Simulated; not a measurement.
# The cost of calculations on C3H9AlS

C3H9AlS (SMILES [CH3][Al]([CH3])[CH2]S) has 14 atoms, and is taken here as neutral and with spin multiplicity 1. A run at the CCSD(T)/def2-SVP level (123 basis functions) finished in 11 s, on 2 threads of an Intel Xeon Platinum 8259CL (Cascade Lake). Every run below took under five minutes.

Neighbour distances: C–S 1.83 Å, Al–C 1.96 to 1.98 Å, S–H 1.36 Å, C–H 1.10 to 1.11 Å. Single points, run with an electronic-structure code. Each run used 2 threads of an Intel Xeon Platinum 8259CL (Cascade Lake).

| Method | Basis | Energy (hartree) | Correlation energy (hartree) | Wall time | Notes |
| --- | --- | --- | --- | --- | --- |
| MP2 | def2-TZVPP (303 functions) | −759.16004 | −0.79263 | 9.9 s | 13 frozen orbitals |
| CCSD(T) | def2-SVP (123 functions) | −758.73309 | −0.72053 | 11 s | 13 frozen orbitals |

No cost ratio is given, since the runs differ in settings.

Neighbour distances at the start: C–S 1.88 Å, Al–C 1.93 to 2.03 Å, S–H 1.41 Å, C–H 1.05 to 1.18 Å. Geometry optimisation, computed with an electronic-structure code. Settings: 6-31G (71 functions). PBE0-D4 took 1.7 min on 1 thread of an Arm Neoverse V2. Result: energy −759.86936 hartree, dipole 1.64 D.

The CCSD(T)/def2-SVP run was launched with `dft run input.yaml --threads 2 --pin off --max-ram 5220MiB --events-out events.jsonl --progress --plain --runs-dir runs`.

Each time is the wall time of a single run on a shared host, where other jobs can slow it. The program was a development build of December 2026, and later builds may differ in speed. Unless noted, its times include a search for a lower state from other starts. Results belong to these settings; their convergence is not shown here.
